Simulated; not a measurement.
C3H6InNO: results and run times by method

C3H6InNO (SMILES [CH3][In]([CH3])[N]=C=O) has 12 atoms, and is taken here as neutral and with spin multiplicity 1. A run at the CCSD(T)/def2-SVP level (126 basis functions) finished in 18 s, on 4 threads of an Arm Neoverse V2. Every run below took under a minute.

Neighbour distances include: In–N 2.07 Å, In–C 2.13 Å, C–O 1.17 Å, C–N 1.20 Å. Single points, computed with an electronic-structure code. Settings: core potential. Each run used 4 threads of an Arm Neoverse V2.

Method     Basis                       Energy (hartree)  Correlation energy (hartree)  HOMO–LUMO gap (eV)  Dipole (D)  Wall time  Notes
LDA        def2-TZVPP (289 functions)  −435.77484        –                             4.11                –           1.6 s
revPBE-D4  def2-TZVPP (289 functions)  −438.17896        –                             4.20                –           2.7 s
B97M-V     def2-TZVPP (289 functions)  −438.14734        –                             4.47                –           12 s
r²SCAN-D4  def2-TZVPP (289 functions)  −438.11169        –                             4.68                4.85        6.0 s      also forces
BHLYP-D4   def2-TZVPP (289 functions)  −437.95754        –                             7.92                –           4.6 s
HSE06-D4   def2-TZVPP (289 functions)  −437.87739        –                             5.40                –           4.5 s
PBE0-D4    def2-TZVPP (289 functions)  −437.89207        –                             6.15                –           4.1 s
PBE-QIDH   def2-TZVPP (289 functions)  −437.64350        –                             –                   –           8.5 s      9 frozen orbitals
MP2        def2-TZVPP (289 functions)  −436.96827        −1.21469                      –                   –           5.5 s      9 frozen orbitals
RPA@PBE    def2-TZVPP (289 functions)  −437.54425        −1.86736                      –                   –           11 s       9 frozen orbitals
CCSD(T)    def2-SVP (126 functions)    −436.35945        −0.90685                      –                   –           18 s       9 frozen orbitals

On like hardware and at like settings, PBE-QIDH/def2-TZVPP took about 5.2 times as long as LDA/def2-TZVPP, MP2/def2-TZVPP about 3.3 times and RPA@PBE/def2-TZVPP about 6.7 times. No ratio to LDA/def2-TZVPP is drawn for r²SCAN-D4/def2-TZVPP or CCSD(T)/def2-SVP, since the runs differ in settings.

The CCSD(T)/def2-SVP run was launched with:
    dft run in.yaml --threads 4 --pin off --events-out ev --progress --plain --max-ram 10444MiB

Times are wall-clock times, each measured once on a host shared with other jobs, which makes it rough. The times of the program are those of a development build of December 2026. Unless noted, its times include a search for a lower state from other starts. The results hold for the settings shown, and need not be converged.
